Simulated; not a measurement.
How long does CCSD(T) take for Hf2S4?

Hf2S4 has 6 atoms, and is taken here as neutral and with spin multiplicity 5, which need not be its ground state. A run at the CCSD(T)/def2-SVP level (136 basis functions) finished in 1.8 min, on 4 threads of an Arm Neoverse V2, building on an earlier run. Every run below took under five minutes.

Neighbour distances: Hf–Hf 2.92 Å, Hf–S 2.43 to 2.57 Å. Single points, computed with an electronic-structure code. Settings: unrestricted; no search from other starts; core potential; started from an earlier run. Each run used 4 threads of an Arm Neoverse V2.

Method     Basis                      Energy (hartree)  Correlation energy (hartree)  Wall time  Notes
PBE-D4     def2-TZVP (228 functions)  −1688.39902       –                             18 s
revPBE-D4  def2-TZVP (228 functions)  −1688.85290       –                             17 s
r²SCAN-D4  def2-TZVP (228 functions)  −1688.96731       –                             45 s
PBE0-D4    def2-TZVP (228 functions)  −1688.44981       –                             33 s
ωB97X-V    def2-TZVP (228 functions)  −1688.69582       –                             1.8 min
MP2        def2-TZVP (228 functions)  −1686.50684       −1.18364                      10 s       20 frozen orbitals
CCSD(T)    def2-SVP (136 functions)   −1685.70967       −0.96924                      1.8 min    20 frozen orbitals

No ratio to PBE-D4/def2-TZVP is drawn for the higher levels, because of different settings or a start from an earlier run.

The CCSD(T)/def2-SVP run was launched with:
    dft run in.yaml --threads 4 --pin off --events-out ev --progress --plain --max-ram 4787MiB

Each time is the wall time of a single run on a shared host, where other jobs can slow it. The times of the program are those of a development build of December 2026. The results hold for the settings shown, and need not be converged.
